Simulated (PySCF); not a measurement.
# The cost of calculations on ThO

ThO has 2 atoms, and is taken here with a charge of +2 and with spin multiplicity 1. A run at the PBE0 level (101 basis functions) took 3.1 s in PySCF, on 2 threads of an Arm Neoverse V2, building on an earlier run.

Neighbour distances: Th–O 1.78 Å. Single points with forces, run with PySCF 2.14.0. Settings: Th Stuttgart RSC 1997 with ECP60, O def2-SVP (101 functions); density fitting; started from an earlier run. Each one ran with 2 threads of an Arm Neoverse V2.

| Method | Energy (hartree) | HOMO–LUMO gap (eV) | Wall time |
| --- | --- | --- | --- |
| revPBE | −482.19397 | 4.06 | 3.7 s |
| M06-L | −482.22630 | 4.59 | 4.8 s |
| PBE0 | −482.04594 | 6.99 | 3.1 s |
| ωB97X | −482.11549 | 11.78 | 4.2 s |

No ratio to revPBE is drawn for M06-L, PBE0 or ωB97X, because of a start from an earlier run.

The PBE0 run was launched with `OMP_NUM_THREADS=2 python run.py`.

Each time is the wall time of a single run on a host shared with other jobs, which makes it rough. The results hold for the settings shown, and need not be converged.
